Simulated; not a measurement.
# The cost of calculations on Si53Te

The system is a supercell of composition Si53Te with a charge of +1 per cell. A run at the HSE06 level (54 atoms, 1×1×1 shifted k mesh) needed 56 s, on one NVIDIA H100 GPU and 4 threads of an AMD EPYC 7R13 (Zen 3). Every run below took under a minute.

Cell: 54 atoms, edges of 11.525 Å, angles of 60°, 20.04 Å³ per atom. Single points with forces, populations and analysis of states, run with an electronic-structure code. Settings: a 1×1×1 shifted k mesh; spin-polarised; symmetry off. Each one ran with one NVIDIA H100 GPU and 4 threads of an AMD EPYC 7R13 (Zen 3).
- r²SCAN (plane waves to 500 eV with PAW): 28 s; gap 0.30 eV, largest force 0.074 eV/Å, net moment 1.00 μB
- HSE06 (plane waves to 420 eV with PAW): 56 s; largest force 0.141 eV/Å

No ratio is drawn from the two times, since the runs differ in settings. At one k point in this cell, the results of HSE06 may be off.

The HSE06 run was launched with `dft run in.yaml --threads 4 --pin off --max-ram 61750MiB --runs-dir r --events-out ev --progress --plain --backend cuda --devices 0, --max-vram 37GiB`.

Times are wall-clock times, each measured once on a shared host, where other jobs can slow it. Other jobs may have used the GPU too. The times of the program are those of a development build of December 2026. With spin, its times can include a search for a lower state. Gaps lie between the cell's highest filled and lowest empty level on the k mesh. The results hold for the settings shown, and need not be converged.
